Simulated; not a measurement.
# CH7BSeSi at 2 levels of theory: results, times and hardware

CH7BSeSi (SMILES CB=[Se].[SiH4]) has 11 atoms, and is taken here as neutral and with spin multiplicity 1. A run at the r²SCAN-D4/def2-SVP level (113 basis functions) needed 2.4 s, on 2 threads of an Arm Neoverse V1. Every run below took under ten seconds.

Neighbour distances: B–Se 1.71 Å, B–C 1.54 Å, Si–H 1.46 Å, C–H 1.09 Å. No bond of normal length joins CH3BSe and SiH4, which come within 2.92 Å. Single points, run with an electronic-structure code. Hardware for each run: 2 threads of an Arm Neoverse V1.

| Method | Basis | Energy (hartree) | Wall time | Notes |
| --- | --- | --- | --- | --- |
| r²SCAN-D4 | def2-SVP (113 functions) | −2757.70556 | 2.4 s | no search from other starts |
| HF | STO-3G (44 functions) | −2725.01630 | 0.24 s |  |

No cost ratio is given, since the runs differ in settings.

The r²SCAN-D4/def2-SVP run was launched with `dft run input.yaml --threads 2 --pin off --max-ram 4350MiB --events-out events.jsonl --progress --plain --runs-dir runs`.

Times are wall-clock times, each measured once on a host shared with other jobs, which makes it rough. The program was a development build of December 2026, and later builds may differ in speed. Unless noted, its times include a search for a lower state from other starts. Results belong to these settings; their convergence is not shown here.
